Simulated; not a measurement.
# Timings for SnSiNH6F: r²SCAN, CCSD(T) and more

SnSiNH6F (SMILES N[SiH](F)[SnH3]) has 10 atoms, and is taken here as neutral and with spin multiplicity 1. A run at the CCSD(T)/def2-SVP level (102 basis functions) took 7.5 s, on 2 threads of an Intel Xeon Platinum 8375C (Ice Lake). Every run below took under ten seconds.

Neighbour distances include: Sn–Si 2.56 Å, Si–F 1.64 Å, Si–N 1.71 Å, Sn–H 1.71 to 1.72 Å. Single points, run with an electronic-structure code. Settings: core potential. Hardware for each run: 2 threads of an Intel Xeon Platinum 8375C (Ice Lake).

| Method | Basis | Energy (hartree) | Correlation energy (hartree) | HOMO–LUMO gap (eV) | Dipole (D) | Wall time | Notes |
| --- | --- | --- | --- | --- | --- | --- | --- |
| PBE0 | def2-TZVPD (230 functions) | −661.87759 | – | 7.43 | 1.93 | 6.6 s | also forces |
| MP2 | def2-TZVPP (238 functions) | −660.75506 | −0.92495 | – | – | 4.8 s | 11 frozen orbitals |
| CCSD(T) | def2-SVP (102 functions) | −660.14421 | −0.63209 | – | – | 7.5 s | 11 frozen orbitals |

No ratio to PBE0/def2-TZVPD is drawn for MP2/def2-TZVPP or CCSD(T)/def2-SVP, since the runs differ in settings.

Another geometry was used too. Neighbour distances include: Sn–Si 2.52 Å, Si–F 1.60 Å, Si–N 1.70 Å, Sn–H 1.67 Å. Single point, run with an electronic-structure code. Settings: def2-SVP (102 functions); no search from other starts; core potential. r²SCAN-D4 took 1.2 s on 2 threads of an Intel Xeon Platinum 8375C (Ice Lake). Result: energy −661.81019 hartree, HOMO–LUMO gap 5.31 eV.

The CCSD(T)/def2-SVP run was launched with `dft run input.yaml --threads 2 --pin off --max-ram 4350MiB --events-out events.jsonl --progress --plain --runs-dir runs`.

Times are wall-clock times, each measured once on a host shared with other jobs, which makes it rough. The times of the program are those of a development build of December 2026. Unless noted, its times include a search for a lower state from other starts. Results belong to these settings; their convergence is not shown here.
